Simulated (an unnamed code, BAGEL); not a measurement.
# How long does PBE0 take for BNH2BrCl?

BNH2BrCl has 6 atoms, and is taken here with a charge of +1 and with spin multiplicity 2. A run at the PBE0/def2-TZVPD level (195 basis functions) finished in 55 s in the unnamed code, on 2 threads of an Arm Neoverse V2.

Neighbour distances: B–Br 1.93 Å, B–Cl 1.76 Å, B–N 1.39 Å, N–H 1.01 Å. Single point, computed with the unnamed code. Settings: def2-TZVPD (195 functions); unrestricted. PBE0 took 55 s on 2 threads of an Arm Neoverse V2. Result: energy −3114.40923 hartree.

Another geometry was used too. Neighbour distances: B–Br 1.93 Å, B–Cl 1.76 Å, B–N 1.38 Å, N–H 1.01 Å. Single point, computed with BAGEL 1.2.2. Settings: cc-pVDZ (83 functions); restricted open-shell; density fitting with qzvpp-jkfit. HF took 7.2 s on 1 thread of an Arm Neoverse V1. Result: energy −3111.95925 hartree.

The PBE0/def2-TZVPD run was launched with `dft run input.yaml --threads 2 --pin off --max-ram 4350MiB --events-out events.jsonl --progress --plain --runs-dir runs`.

Each time is the wall time of a single run on a shared host, where other jobs can slow it. The unnamed code was a development build of December 2026, and later builds may differ in speed. Unless noted, its times include a search for a lower state from other starts. Results belong to these settings; their convergence is not shown here.
